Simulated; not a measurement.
How long does HSE06 take for CsGeCl3?

The system is a crystal of composition CsGeCl3. A run at the HSE06 level (5 atoms, 2×2×2 k mesh) needed 8.2 s, on 4 threads of an Arm Neoverse V1. Every run below took under a minute.

Cell: 5 atoms, space group Pm-3m, edges of 5.288 Å, angles of 90°, 29.58 Å³ per atom. Single points with forces and stress, run with an electronic-structure code. Settings: no spin polarisation.

Method  Basis        k mesh  Gap (eV)  Pressure (GPa)  Wall time  Hardware
PBE     PAW, 420 eV  4×4×4   0.91      1.1             1.0 s      4 threads, Arm Neoverse V1
r²SCAN  PAW, 500 eV  4×4×4   1.04      0.0             3.4 s      2 threads, Arm Neoverse V2
HSE06   PAW, 420 eV  2×2×2   1.61      2.3             8.2 s      4 threads, Arm Neoverse V1

No ratio to PBE is drawn for r²SCAN or HSE06, since the runs differ in hardware or settings.

Starting cell: 5 atoms, edges of 5.462 Å, angles of 89.5°, 32.59 Å³ per atom. Relaxations of cell and atoms, run with an electronic-structure code. Settings: a 6×6×6 k mesh; no spin polarisation.

Method  Basis                         Relaxed volume (Å³/atom)  Gap (eV)  Wall time  Hardware                          Notes
PBEsol  PAW (an earlier set), 420 eV  28.45                     0.61      53 s       4 threads, AMD EPYC 7571          also fields on a grid
r²SCAN  PAW, 600 eV                   29.41                     1.01      49 s       4 threads, AMD EPYC 7R43 (Zen 3)

No cost ratio is given, since the runs differ in hardware and settings.

The HSE06 run was launched with:
    dft run input.yaml --threads 4 --pin off --max-ram 4608MiB --backend cpu --events-out ev --progress --plain --runs-dir out

Each time is the wall time of a single run on a host shared with other jobs, which makes it rough. The program was a development build of December 2026, and later builds may differ in speed. Gaps are read on the k mesh, which can miss the band edges. The results hold for the settings shown, and need not be converged.
